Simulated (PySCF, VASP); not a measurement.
# BH3 at 6 levels of theory: results, times and hardware

The system is BH3 in a periodic box.

Cell: 4 atoms, edges of 11.000 Å, angles of 90°. Single points, run with PySCF 2.14.0. Settings: Gaussian basis 6-31g* (all-electron); a 1×1×1 k mesh; no spin polarisation; integrals read from an earlier run. Each one ran with 2 threads of an Intel Xeon at 2.7 GHz.

| Method | Gap (eV) | Correlation energy (eV/atom) | Notes |
| --- | --- | --- | --- |
| RPA@PBE | – | −1.079 | 1 frozen band |
| G₀W₀@PBE0 | 13.76 | – | 1 frozen band |

The 13.76 eV of G₀W₀@PBE0 is a quasiparticle gap; its starting point has 8.26 eV.

The cell is the same as above. Single points with forces and stress, run with VASP 6.6.1. Settings: a 1×1×1 k mesh; no spin polarisation. Each run used 1 MPI rank on an Intel Xeon Platinum 8488C (Sapphire Rapids).

| Method | Basis | Gap (eV) | Largest force (eV/Å) | Wall time | Notes |
| --- | --- | --- | --- | --- | --- |
| PBE | PAW (B, H), 520 eV | 5.43 | 0.115 | 79 s |  |
| r²SCAN | PAW (B, H), 520 eV | 6.27 | 0.072 | 6.6 min |  |
| PBE0 | PAW (B_s, H_s), 400 eV | 7.98 | 0.034 | 56 s | PRECFOCK = Fast; also fields on a grid |

No ratio to PBE is drawn for r²SCAN or PBE0, since the runs differ in settings. From PBE to r²SCAN the gap goes from 5.43 to 6.27 eV. The time of PBE0 includes a first step with PBE, which took 33 s.

The starting cell is the same as above. Relaxation of the atoms, run with VASP 6.6.1. Settings: plane waves to 520 eV with PAW (B, H); a 1×1×1 k mesh; no spin polarisation. r²SCAN-D4 took 11 min with 1 MPI rank on an Intel Xeon Platinum 8488C (Sapphire Rapids). Result: gap 6.28 eV.

The G₀W₀@PBE0 run was launched with `OMP_NUM_THREADS=2 python -u run.py > log`.

Each time is the wall time of a single run on a shared host, where other jobs can slow it. Gaps lie between the cell's highest filled and lowest empty level on the k mesh. Results belong to these settings; their convergence is not shown here.
